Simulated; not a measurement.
Ge2SiH6 at 2 levels of theory: results, times and hardware

Ge2SiH6 has 9 atoms, and is taken here as neutral and with spin multiplicity 1. A run at the r²SCAN-D4/def2-SVP level (112 basis functions) needed 1.8 s, on 2 threads of an Intel Xeon 6975P-C (Granite Rapids). Every run below took under ten seconds.

Neighbour distances: Ge–Si 2.39 Å, Ge–H 1.62 to 1.73 Å, Si–H 1.47 to 1.63 Å. No bond of normal length joins GeSiH4 and GeH2, which come within 1.91 Å. Single points, run with an electronic-structure code. Hardware for each run: 2 threads of an Intel Xeon 6975P-C (Granite Rapids).

Method     Basis                     Energy (hartree)  HOMO–LUMO gap (eV)  Wall time  Notes
r²SCAN-D4  def2-SVP (112 functions)  −4446.37964       2.84                1.8 s      no search from other starts
HF         STO-3G (51 functions)     −4392.44623       –                   0.24 s

No cost ratio is given, since the runs differ in settings.

The r²SCAN-D4/def2-SVP run was launched with:
    dft run input.yaml --threads 2 --pin off --max-ram 4350MiB --events-out events.jsonl --progress --plain --runs-dir runs

Times are wall-clock times, each measured once on a shared host, where other jobs can slow it. The times of the program are those of a development build of December 2026. Unless noted, its times include a search for a lower state from other starts. Results belong to these settings; their convergence is not shown here.
